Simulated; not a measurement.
# Timings for CH2Cl3V: PBE, PBE0 and more

CH2Cl3V has 7 atoms, and is taken here with a charge of +1 and with spin multiplicity 2. A run at the PBE0-D4/def2-TZVP level (199 basis functions) finished in 8.5 s, on 4 threads of an Arm Neoverse V2, building on an earlier run. Every run below took under ten seconds.

Neighbour distances: V–Cl 2.12 to 2.16 Å, V–C 1.74 Å, C–H 1.10 Å. Single points, computed with an electronic-structure code. Settings: def2-TZVP (199 functions); unrestricted; no search from other starts; started from an earlier run. Hardware for each run: 4 threads of an Arm Neoverse V2.

| Method | Energy (hartree) | Wall time |
| --- | --- | --- |
| PBE-D4 | −2362.94880 | 3.8 s |
| r²SCAN-D4 | −2363.62826 | 9.0 s |
| PBE0-D4 | −2363.01802 | 8.5 s |

No ratio to PBE-D4 is drawn for r²SCAN-D4 or PBE0-D4, because of a start from an earlier run.

The PBE0-D4 run was launched with `dft run in.yaml --threads 4 --pin off --events-out ev --progress --plain --max-ram 3916MiB`.

Times are wall-clock times, each measured once on a shared host, where other jobs can slow it. The program was a development build of December 2026, and later builds may differ in speed. Results belong to these settings; their convergence is not shown here.
